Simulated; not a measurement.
# AgSi127: results and run times by method

The system is a supercell of composition AgSi127 with a charge of +1 per cell. A run at the HSE06 level (128 atoms, 1×1×1 shifted k mesh) took 89 s, on one NVIDIA GB300 GPU and 8 threads of an Arm Neoverse V2. Every run below took under five minutes.

Cell: 128 atoms, edges of 15.366 Å, angles of 60°, 20.04 Å³ per atom. Single points with forces, populations and analysis of states, computed with an electronic-structure code. Settings: a 1×1×1 shifted k mesh; no spin polarisation; symmetry off. Hardware for each run: one NVIDIA GB300 GPU and 8 threads of an Arm Neoverse V2.

| Method | Basis | Gap (eV) | Largest force (eV/Å) | Wall time |
| --- | --- | --- | --- | --- |
| r²SCAN | PAW, 500 eV | 0.32 | 0.168 | 14 s |
| HSE06 | PAW, 420 eV | – | 0.320 | 89 s |

No cost ratio is given, since the runs differ in settings. At one k point in this cell, the results of HSE06 may be off.

The HSE06 run was launched with `dft run in.yaml --threads 8 --pin off --max-ram 118750MiB --runs-dir r --events-out ev --progress --plain --backend cuda --devices 0,`.

Each time is the wall time of a single run on a shared host, where other jobs can slow it. Other jobs may have used the GPU too. The program was a development build of December 2026, and later builds may differ in speed. Gaps lie between the cell's highest filled and lowest empty level on the k mesh. The results hold for the settings shown, and need not be converged.
